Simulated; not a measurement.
# How long does CCSD(T) take for C7H7F?

C7H7F (SMILES C=C1C=CCC(F)=C1) has 15 atoms, and is taken here as neutral and with spin multiplicity 1. A run at the CCSD(T)/def2-SVP level (147 basis functions) took 41 s, on 4 threads of an Arm Neoverse V1. Every run below took under a minute.

Neighbour distances: C–F 1.34 Å, C–C 1.34 to 1.50 Å, C–H 1.09 to 1.11 Å. Single points, computed with an electronic-structure code. Each one ran with 4 threads of an Arm Neoverse V1.

| Method | Basis | Energy (hartree) | Correlation energy (hartree) | Wall time | Notes |
| --- | --- | --- | --- | --- | --- |
| MP2 | def2-TZVPP (346 functions) | −370.04252 | −1.35544 | 12 s | 8 frozen orbitals |
| CCSD(T) | def2-SVP (147 functions) | −369.46655 | −1.19942 | 41 s | 8 frozen orbitals |

No ratio is drawn from the two times, since the runs differ in settings.

Another geometry was used too. Neighbour distances: C–F 1.36 Å, C–C 1.33 to 1.49 Å, C–H 1.08 to 1.10 Å. Single point, run with an electronic-structure code. Settings: def2-SVP (147 functions); no search from other starts. r²SCAN-D4 took 2.0 s on 4 threads of an Arm Neoverse V1. Result: energy −370.27764 hartree.

The CCSD(T)/def2-SVP run was launched with `dft run input.yaml --threads 4 --pin off --max-ram 7830MiB --events-out events.jsonl --progress --plain --runs-dir runs`.

Each time is the wall time of a single run on a host shared with other jobs, which makes it rough. The times of the program are those of a development build of December 2026. Unless noted, its times include a search for a lower state from other starts. Results belong to these settings; their convergence is not shown here.
